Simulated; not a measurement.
# Timings for Sn4Si: PBE, CCSD(T) and more

Sn4Si has 5 atoms, and is taken here as neutral and with spin multiplicity 1. A run at the CCSD(T)/def2-SVP level (122 basis functions) needed 25 s, on 4 threads of an Arm Neoverse V2, building on an earlier run. Every run below took under a minute.

Neighbour distances: Sn–Sn 2.88 Å, Sn–Si 2.60 Å. Single points, run with an electronic-structure code. Settings: no search from other starts. Each run used 4 threads of an Arm Neoverse V2.

| Method | Basis | Energy (hartree) | Correlation energy (hartree) | HOMO–LUMO gap (eV) | Wall time | Notes |
| --- | --- | --- | --- | --- | --- | --- |
| BLYP-D4 | def2-TZVP (237 functions) | −1146.68457 | – | 1.79 | 3.7 s | core potential; started from an earlier run |
| PBE-D4 | def2-TZVP (237 functions) | −1146.73223 | – | 1.85 | 3.5 s | core potential; started from an earlier run |
| r²SCAN-D4 | def2-TZVP (237 functions) | −1147.14748 | – | 2.03 | 9.0 s | core potential; started from an earlier run |
| HF | STO-3G (117 functions) | −24138.76822 | – | 7.06 | 3.4 s |  |
| PBE0-D4 | def2-TZVP (237 functions) | −1146.76672 | – | 3.05 | 9.5 s | core potential; started from an earlier run |
| MP2 | def2-TZVP (237 functions) | −1143.83134 | −1.41269 | – | 9.5 s | 21 frozen orbitals; core potential; started from an earlier run |
| RPA@PBE | def2-TZVP (237 functions) | −1144.21404 | −1.86642 | – | 14 s | 21 frozen orbitals; core potential; started from an earlier run |
| CCSD(T) | def2-SVP (122 functions) | −1142.86001 | −0.56346 | – | 25 s | 21 frozen orbitals; core potential; started from an earlier run |

No ratio to PBE-D4/def2-TZVP is drawn for the higher levels, because of different settings or a start from an earlier run.

The CCSD(T)/def2-SVP run was launched with `dft run in.yaml --threads 4 --pin off --events-out ev --progress --plain --max-ram 4787MiB`.

Times are wall-clock times, each measured once on a host shared with other jobs, which makes it rough. The times of the program are those of a development build of December 2026. The results hold for the settings shown, and need not be converged.
